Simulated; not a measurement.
# What PBE and CCSDT(Q) cost for ScSiH3

ScSiH3 has 5 atoms, and is taken here with a charge of +1 and with spin multiplicity 6, which need not be its ground state. A run at the CCSDT(Q)/def2-SVP level (64 basis functions) needed 1.9 min, on 1 thread of an AMD EPYC 9B45 (Zen 5). Every run below took under five minutes.

Neighbour distances: Sc–Si 2.58 Å, Sc–H 2.15 Å, Si–H 1.47 to 1.53 Å. Single points, run with an electronic-structure code. Settings: def2-SVP (64 functions); unrestricted. Each one ran with 1 thread of an AMD EPYC 9B45 (Zen 5).

| Method | Energy (hartree) | Correlation energy (hartree) | Wall time | Notes |
| --- | --- | --- | --- | --- |
| PBE | −1050.78810 | – | 14 s |  |
| revPBE | −1051.01025 | – | 16 s |  |
| r²SCAN | −1051.10835 | – | 32 s |  |
| HF | −1049.65898 | – | 5.5 s |  |
| B3LYP | −1051.18961 | – | 20 s |  |
| PBE0 | −1050.84192 | – | 10 s |  |
| ωB97M-V | −1051.05428 | – | 36 s |  |
| PBE-QIDH | −1050.53216 | – | 8.5 s | 14 frozen orbitals |
| RPA@PBE | −1049.91517 | −0.31651 | 18 s | 14 frozen orbitals |
| CCSD(T) | −1049.79253 | −0.13355 | 37 s | 14 frozen orbitals |
| CCSDT(Q) | −1049.79788 | −0.13890 | 1.9 min | 14 frozen orbitals |

No ratio to PBE is drawn for the higher levels, because of searches for a lower state. CCSDT(Q) lies 5.35 millihartree below CCSD(T). The T1 diagnostic reaches 0.078, so coupled cluster is less dependable here than usual.

The CCSDT(Q) run was launched with `dft run in.yaml --threads 1 --pin off --events-out ev --progress --plain --max-ram 2393MiB`.

Times are wall-clock times, each measured once on a host shared with other jobs, which makes it rough. The program was a development build of December 2026, and later builds may differ in speed. Unless noted, its times include a search for a lower state from other starts. Results belong to these settings; their convergence is not shown here.
